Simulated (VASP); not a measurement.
# What PBE and r²SCAN cost for YC3

The system is a periodic cell of composition YC3. A run at the r²SCAN level (4 atoms, 5×5×5 k mesh) needed 44 s in VASP, with 1 MPI rank on an Intel Xeon Platinum 8259CL (Cascade Lake).

Starting cell: 4 atoms, edges of 3.628, 3.628 and 3.590 Å, angles of 90°, 11.81 Å³ per atom. Relaxation of cell and atoms, computed with VASP 6.6.1. Settings: plane waves to 600 eV with PAW (C, Y_sv); a 6×6×6 k mesh; no spin polarisation. PBE took 3.6 min with 1 MPI rank on an Intel Xeon Platinum 8481C (Sapphire Rapids). Result: relaxed volume 11.09 Å³/atom, no gap.

Another cell: 4 atoms, space group Pm-3m, edges of 3.603 Å, angles of 90°, 11.70 Å³ per atom. Single point, computed with VASP 6.6.1. Settings: plane waves to 520 eV with PAW (C, Y_sv); a 5×5×5 k mesh; no spin polarisation. r²SCAN took 44 s with 1 MPI rank on an Intel Xeon Platinum 8259CL (Cascade Lake). Result: no gap, pressure −6.1 GPa.

The time of r²SCAN includes a first step with PBE, which took 9.4 s.

Each step of the r²SCAN run was launched with `mpirun -np 1 vasp_std > vasp.out`.

Each time is the wall time of a single run on a shared host, where other jobs can slow it. The results hold for the settings shown, and need not be converged.
